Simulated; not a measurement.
# The cost of calculations on C3H6AlBr

C3H6AlBr (SMILES C=[CH][Al]([CH3])[Br]) has 11 atoms, and is taken here as neutral and with spin multiplicity 1. A run at the CCSD(T)/def2-SVP level (122 basis functions) needed 24 s, on 2 threads of an Intel Xeon at 2.7 GHz. Every run below took under a minute.

Neighbour distances: Al–Br 2.29 Å, Al–C 1.94 to 1.95 Å, C–C 1.35 Å, C–H 1.10 Å. Single points, computed with an electronic-structure code. Hardware for each run: 2 threads of an Intel Xeon at 2.7 GHz.
- MP2 (def2-TZVPP, 267 functions; 17 frozen orbitals): 14 s; energy −2932.39785 hartree, correlation energy −0.84765 hartree
- CCSD(T) (def2-SVP, 122 functions; 17 frozen orbitals): 24 s; energy −2931.78682 hartree, correlation energy −0.76615 hartree

No cost ratio is given, since the runs differ in settings.

Another geometry was used too. Neighbour distances: Al–Br 2.27 Å, Al–C 1.98 Å, C–C 1.33 Å, C–H 1.08 to 1.10 Å. Single point, run with an electronic-structure code. Settings: def2-SVP (122 functions); no search from other starts. r²SCAN-D4 took 2.7 s on 2 threads of an Intel Xeon at 2.7 GHz. Result: energy −2933.98660 hartree.

The CCSD(T)/def2-SVP run was launched with `dft run input.yaml --threads 2 --pin off --max-ram 4350MiB --events-out events.jsonl --progress --plain --runs-dir runs`.

Each time is the wall time of a single run on a shared host, where other jobs can slow it. The times of the program are those of a development build of December 2026. Unless noted, its times include a search for a lower state from other starts. Results belong to these settings; their convergence is not shown here.
